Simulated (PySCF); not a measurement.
C6H6BNO2: results and run times by method

C6H6BNO2 (SMILES CC(=O)c1nbccc1O) has 16 atoms, and is taken here as neutral and with spin multiplicity 1. An NMR calculation at the PBE0/pcSseg-1 level (200 basis functions) finished in 33 s in PySCF, on 1 thread of an Intel Xeon 6975P-C (Granite Rapids).

Neighbour distances include: C–O 1.23 to 1.34 Å, C–N 1.35 Å, C–C 1.38 to 1.50 Å, B–N 1.31 Å. NMR calculations, computed with PySCF 2.14.0 (with in-house routines). Settings: pcSseg-1 (200 functions); density fitting. Hardware for each run: 1 thread of an Intel Xeon 6975P-C (Granite Rapids).

Method     Mean C shielding (ppm)  Mean H shielding (ppm)  HOMO–LUMO gap (eV)  Wall time  Notes
BHandHLYP  48.2                    26.07                   6.16                27 s       continuum solvent, tetrahydrofuran
PBE0       51.6                    26.07                   4.26                33 s       also field gradients

No cost ratio is given, since the runs differ in settings.

Each time is the wall time of a single run on a shared host, where other jobs can slow it. Results belong to these settings; their convergence is not shown here.
